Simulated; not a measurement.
# CH5BFN: results and run times by method

CH5BFN (SMILES CNBF) has 9 atoms, and is taken here as neutral and with spin multiplicity 3, which need not be its ground state. A run at the r²SCANh/6-31G level (46 basis functions) needed 3.3 s, on 2 threads of an AMD EPYC 7R13 (Zen 3). Every run below took under a minute.

Neighbour distances include: B–F 1.34 Å, C–N 1.44 Å, B–N 1.39 Å, N–H 1.01 Å. Single points, run with an electronic-structure code. Settings: unrestricted. Hardware for each run: 2 threads of an AMD EPYC 7R13 (Zen 3).

| Method | Basis | Energy (hartree) | Dipole (D) | Wall time | Notes |
| --- | --- | --- | --- | --- | --- |
| PBEsol | cc-pVTZ-DK (190 functions) | −219.56684 | 6.33 | 20 s | scalar-relativistic; also forces |
| r²SCANh | 6-31G (46 functions) | −220.22445 | – | 3.3 s |  |

No cost ratio is given, since the runs differ in settings.

The r²SCANh/6-31G run was launched with `dft run in.yaml --threads 2 --pin off --events-out ev --progress --plain --max-ram 22528MiB --backend cpu`.

Times are wall-clock times, each measured once on a shared host, where other jobs can slow it. The times of the program are those of a development build of December 2026. Unless noted, its times include a search for a lower state from other starts. Results belong to these settings; their convergence is not shown here.
